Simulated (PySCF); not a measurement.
# What OPBE and PBE0 cost for C6H9NO

C6H9NO (SMILES C#CCNC(=O)CC) has 17 atoms, and is taken here as neutral and with spin multiplicity 1. An NMR calculation at the PBE0/pcSseg-1 level (181 basis functions) finished in 25 s in PySCF, on 1 thread of an Arm Neoverse V1. Every run below took under a minute.

Neighbour distances include: C–O 1.21 Å, C–N 1.35 to 1.45 Å, C–C 1.20 to 1.53 Å, N–H 1.01 Å. NMR calculations with field gradients, run with PySCF 2.14.0 (with in-house routines). Settings: pcSseg-1 (181 functions); density fitting. Each run used 1 thread of an Arm Neoverse V1.
- OPBE (also fields on a grid): 45 s; mean C shielding 122.2 ppm, mean H shielding 29.08 ppm, HOMO–LUMO gap 5.33 eV
- PBE0: 25 s; mean C shielding 117.9 ppm, mean H shielding 29.15 ppm, HOMO–LUMO gap 7.92 eV

No ratio is drawn from the two times, since the runs differ in settings.

Each time is the wall time of a single run on a shared host, where other jobs can slow it. Results belong to these settings; their convergence is not shown here.
